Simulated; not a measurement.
How long does PBE0 take for C6Cr?

C6Cr has 7 atoms, and is taken here with a charge of −1 and with spin multiplicity 2. A run at the PBE0-D4/def2-TZVPD level (270 basis functions) needed 34 s, on 4 threads of an Arm Neoverse V1, building on an earlier run. Every run below took under five minutes.

Neighbour distances: Cr–C 1.79 Å, C–C 1.27 to 1.33 Å. Single points, computed with an electronic-structure code. Settings: def2-TZVPD (270 functions); unrestricted; no search from other starts; started from an earlier run. Each run used 4 threads of an Arm Neoverse V1.

Method     Energy (hartree)  Wall time  Notes
PBE-D4     −1272.44415       3.7 min    also forces
r²SCAN-D4  −1272.78458       1.8 min
PBE0-D4    −1272.42577       34 s

No ratio to PBE-D4 is drawn for r²SCAN-D4 or PBE0-D4, since the runs differ in settings. ⟨S²⟩ of the unrestricted determinant reaches 2.93, against 0.75 for a pure spin state.

The PBE0-D4 run was launched with:
    dft run in.yaml --threads 4 --pin off --events-out ev --progress --plain --max-ram 4787MiB

Times are wall-clock times, each measured once on a shared host, where other jobs can slow it. The program was a development build of December 2026, and later builds may differ in speed. Results belong to these settings; their convergence is not shown here.
